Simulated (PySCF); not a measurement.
# The cost of calculations on C11H17P

C11H17P (SMILES CC(C)CP(C)c1ccccc1) has 29 atoms, and is taken here as neutral and with spin multiplicity 1. An NMR calculation at the PBE0/pcSseg-1 level (296 basis functions) needed 98 s in PySCF, on 1 thread of an Arm Neoverse V1. Every run below took under five minutes.

Neighbour distances: C–P 1.85 to 1.86 Å, C–C 1.39 to 1.53 Å, C–H 1.09 to 1.11 Å. NMR calculations, run with PySCF 2.14.0 (with in-house routines). Settings: pcSseg-1 (296 functions); density fitting. Each one ran with 1 thread of an Arm Neoverse V1.
- PBE0 (also field gradients): 98 s; mean C shielding 96.5 ppm, mean H shielding 28.31 ppm, HOMO–LUMO gap 5.82 eV
- ωB97X-D: 2.1 min; mean C shielding 96.3 ppm, mean H shielding 28.43 ppm, HOMO–LUMO gap 9.39 eV

No cost ratio is given, since the runs differ in settings.

Each time is the wall time of a single run on a host shared with other jobs, which makes it rough. The results hold for the settings shown, and need not be converged.
